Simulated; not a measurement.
# MgGeH3O: results and run times by method

MgGeH3O has 6 atoms, and is taken here with a charge of −1 and with spin multiplicity 1. A run at the CCSD(T)/def2-TZVPPD level (180 basis functions) finished in 94 s, on 2 threads of an Arm Neoverse V2. Every run below took under five minutes.

Neighbour distances: Mg–Ge 2.60 Å, Mg–O 1.86 Å, Ge–H 1.62 Å, O–H 0.95 Å. Single points, run with an electronic-structure code. Settings: def2-TZVPPD (180 functions). Each run used 2 threads of an Arm Neoverse V2.
- PBE-D4: 2.1 s; energy −2353.70713 hartree
- r²SCAN-D4: 4.6 s; energy −2354.14778 hartree
- B3LYP-D4: 3.2 s; energy −2354.30409 hartree
- PBE0-D4: 3.0 s; energy −2353.77262 hartree, HOMO–LUMO gap 3.45 eV
- ωB97M-V: 12 s; energy −2354.06213 hartree
- CCSD(T) (11 frozen orbitals): 94 s; energy −2352.43467 hartree, correlation energy −0.77506 hartree

On like hardware and at like settings, r²SCAN-D4 took about 2.2 times as long as PBE-D4, ωB97M-V about 5.5 times and CCSD(T) about 45 times.

The CCSD(T) run was launched with `dft run in.yaml --threads 2 --pin off --events-out ev --progress --plain --max-ram 4352MiB`.

Times are wall-clock times, each measured once on a host shared with other jobs, which makes it rough. The program was a development build of December 2026, and later builds may differ in speed. Unless noted, its times include a search for a lower state from other starts. Results belong to these settings; their convergence is not shown here.
